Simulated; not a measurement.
Al9As9H24 at 3 levels of theory: results, times and hardware

Al9As9H24 has 42 atoms, and is taken here as neutral and with spin multiplicity 1. A run at the PBE0-D4/def2-TZVP level (909 basis functions) needed 16 s, on one NVIDIA H100 GPU and 4 threads of an AMD EPYC 7R13 (Zen 3), building on an earlier run.

Neighbour distances: Al–As 2.48 to 2.57 Å, As–H 1.53 Å, Al–H 1.60 Å. Single points, run with an electronic-structure code. Settings: def2-TZVP (909 functions); no search from other starts; density fitting; started from an earlier run. Each one ran with one NVIDIA H100 GPU and 4 threads of an AMD EPYC 7R13 (Zen 3).

Method     Energy (hartree)  HOMO–LUMO gap (eV)  Dipole (D)  Wall time  Notes
PBE-D4     −22315.54530      3.76                3.29        11 s       also forces
r²SCAN-D4  −22319.48376      4.15                3.44        15 s       also forces
PBE0-D4    −22316.38083      5.43                –           16 s

No ratio to PBE-D4 is drawn for r²SCAN-D4 or PBE0-D4, because of different settings or a start from an earlier run.

The PBE0-D4 run was launched with:
    dft run in.yaml --threads 4 --pin off --events-out ev --progress --plain --max-ram 66560MiB --backend cuda --devices 0, --max-vram 37GiB

Each time is the wall time of a single run on a shared host, where other jobs can slow it. Other jobs may have used the GPU too. The program was a development build of December 2026, and later builds may differ in speed. Results belong to these settings; their convergence is not shown here.
